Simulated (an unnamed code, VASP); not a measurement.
# Timings for NaIr3: PBE and r²SCAN

The system is a crystal of composition NaIr3. A run at the r²SCAN level (4 atoms, 6×6×6 k mesh) took 74 s in VASP, with 1 MPI rank on an Intel Xeon.

Starting cell: 4 atoms, space group Pm-3m, edges of 3.916 Å, angles of 90°, 15.01 Å³ per atom. Relaxation of cell and atoms, run with the unnamed code. Settings: plane waves to 420 eV with PAW; a 12×12×12 k mesh; no spin polarisation; PBE. Result: relaxed volume 15.00 Å³/atom, no gap.

Another cell: 4 atoms, space group Pm-3m, edges of 4.049 Å, angles of 90°, 16.59 Å³ per atom. Single point, run with VASP 6.6.1. Settings: plane waves to 550 eV with PAW (Ir, Na_pv); a 6×6×6 k mesh; no spin polarisation. r²SCAN took 74 s with 1 MPI rank on an Intel Xeon. Result: no gap, pressure −20.1 GPa.

The time of r²SCAN includes a first step with PBE, which took 23 s.

Each step of the r²SCAN run was launched with `mpirun -np 1 vasp_std > vasp.out`.

Times are wall-clock times, each measured once on a shared host, where other jobs can slow it. The unnamed code was a development build of December 2026. The results hold for the settings shown, and need not be converged.
